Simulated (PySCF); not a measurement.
# What PBE and B3LYP cost for B2AsH5

B2AsH5 (SMILES BB[AsH2]) has 8 atoms, and is taken here as neutral and with spin multiplicity 1. An NMR calculation at the B3LYP/pcSseg-2 level (205 basis functions) took 26 s in PySCF, on 1 thread of an Arm Neoverse V1. Every run below took under a minute.

Neighbour distances: B–As 2.01 Å, B–B 1.64 Å, As–H 1.52 Å, B–H 1.21 Å. NMR calculations, run with PySCF 2.14.0 (with in-house routines). Settings: pcSseg-2 (205 functions); density fitting. Each one ran with 1 thread of an Arm Neoverse V1.

| Method | Mean H shielding (ppm) | HOMO–LUMO gap (eV) | Wall time |
| --- | --- | --- | --- |
| LDA | 22.86 | 3.45 | 23 s |
| PBE | 23.66 | 3.55 | 27 s |
| B3LYP | 24.20 | 5.09 | 26 s |
| PBE0 | 23.84 | 5.46 | 28 s |
| WP04 | 25.31 | 4.77 | 29 s |

At the same numerical settings on the same kind of machine, PBE0 took about as long as PBE.

Times are wall-clock times, each measured once on a host shared with other jobs, which makes it rough. Results belong to these settings; their convergence is not shown here.
